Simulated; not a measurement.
# SiPHCl: results and run times by method

SiPHCl has 4 atoms, and is taken here with a charge of +1 and with spin multiplicity 5, which need not be its ground state. A run at the CCSDT(Q)/cc-pVDZ level (59 basis functions) finished in 4.1 min, on 1 thread of an Arm Neoverse V2. Every run below took under five minutes.

Neighbour distances: Si–Cl 2.07 Å, Si–P 2.28 Å, P–H 1.43 Å. Single points, computed with an electronic-structure code.

| Method | Basis | Energy (hartree) | Correlation energy (hartree) | Wall time | Hardware | Notes |
| --- | --- | --- | --- | --- | --- | --- |
| PBE | cc-pVDZ (59 functions) | −1090.69665 | – | 3.1 s | 1 thread, Arm Neoverse V2 | unrestricted |
| B97M-V | cc-pVDZ (59 functions) | −1090.90565 | – | 12 s | 1 thread, Arm Neoverse V2 | unrestricted |
| r²SCAN | cc-pVDZ (59 functions) | −1091.11052 | – | 7.0 s | 1 thread, Arm Neoverse V2 | unrestricted; also forces |
| HF | cc-pVDZ (59 functions) | −1089.37256 | – | 1.8 s | 1 thread, Arm Neoverse V2 | unrestricted |
| B3LYP | cc-pVDZ (59 functions) | −1091.23048 | – | 4.7 s | 1 thread, Arm Neoverse V2 | unrestricted |
| HSE06 | cc-pVDZ (59 functions) | −1090.76673 | – | 4.4 s | 1 thread, Arm Neoverse V2 | unrestricted |
| ωB97M-V | cc-pVDZ (59 functions) | −1091.11080 | – | 18 s | 1 thread, Arm Neoverse V2 | unrestricted; also forces |
| B2PLYP | cc-pVDZ (59 functions) | −1090.78011 | – | 3.8 s | 1 thread, Arm Neoverse V2 | 15 frozen orbitals; unrestricted |
| MP2 | cc-pVDZ (59 functions) | −1089.63322 | −0.26065 | 2.2 s | 1 thread, Arm Neoverse V2 | 15 frozen orbitals; unrestricted |
| RPA@PBE | cc-pVDZ (59 functions) | −1089.83269 | −0.50954 | 7.5 s | 1 thread, Arm Neoverse V2 | 15 frozen orbitals; unrestricted |
| CCSD(T) | cc-pVDZ (59 functions) | −1089.68348 | −0.31091 | 22 s | 1 thread, Arm Neoverse V2 | 15 frozen orbitals; unrestricted |
| CCSD(T) | cc-pVTZ (116 functions) | −1089.82968 | −0.41110 | 15 s | 1 × NVIDIA H100 + 2 threads, AMD EPYC 7R13 (Zen 3) | 15 frozen orbitals; unrestricted |
| BCCD(T) | cc-pVDZ (59 functions) | −1089.68351 | −0.31095 | 12 s | 1 thread, Arm Neoverse V2 | 15 frozen orbitals; unrestricted |
| CCSDT | STO-3G (28 functions) | −1077.45222 | −0.06575 | 17 s | 1 thread, Arm Neoverse V2 | no frozen orbitals; restricted open-shell |
| CCSDT(Q) | cc-pVDZ (59 functions) | −1089.68606 | −0.31349 | 4.1 min | 1 thread, Arm Neoverse V2 | 15 frozen orbitals; unrestricted |

No ratio to PBE/cc-pVDZ is drawn for the higher levels, because of different hardware or settings or searches for a lower state. CCSDT(Q)/cc-pVDZ lies 2.58 millihartree below CCSD(T)/cc-pVDZ.

The CCSDT(Q)/cc-pVDZ run was launched with `dft run in.yaml --threads 1 --pin off --events-out ev --progress --plain --max-ram 2393MiB`.

Each time is the wall time of a single run on a shared host, where other jobs can slow it. Other jobs may have used the GPU too. The program was a development build of December 2026, and later builds may differ in speed. Unless noted, its times include a search for a lower state from other starts. The results hold for the settings shown, and need not be converged.
